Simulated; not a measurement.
# The cost of calculations on LiAlSiO4

The system is a periodic cell of composition LiAlSiO4. A run at the r²SCAN level (42 atoms, 4×4×4 k mesh) needed 5.3 min, on 1 thread of an Arm Neoverse V2. Every run below took under ten minutes.

Starting cell: 42 atoms, space group R3, edges of 8.374 Å, angles of 107.8°, 11.38 Å³ per atom. Relaxation of the atoms, computed with an electronic-structure code. Further output: populations and field gradients. Settings: plane waves to 420 eV with PAW; a 4×4×4 k mesh; no spin polarisation. PBE took 6.3 min on 1 thread of an Arm Neoverse V2. Result: gap 5.16 eV.

Cell: 42 atoms, space group R3, edges of 8.374 Å, angles of 107.8°, 11.38 Å³ per atom. Single point with forces, stress, populations and field gradients, computed with an electronic-structure code. Settings: plane waves to 500 eV with PAW; a 4×4×4 k mesh; no spin polarisation. r²SCAN took 5.3 min on 1 thread of an Arm Neoverse V2. Result: gap 5.78 eV, pressure −3.2 GPa, largest force 0.350 eV/Å.

The r²SCAN run was launched with `dft run input.yaml --threads 1 --pin off --max-ram 3072MiB --backend cpu --events-out ev --progress --plain --runs-dir out`.

Times are wall-clock times, each measured once on a host shared with other jobs, which makes it rough. The program was a development build of December 2026, and later builds may differ in speed. Gaps are read on the k mesh, which can miss the band edges. The results hold for the settings shown, and need not be converged.
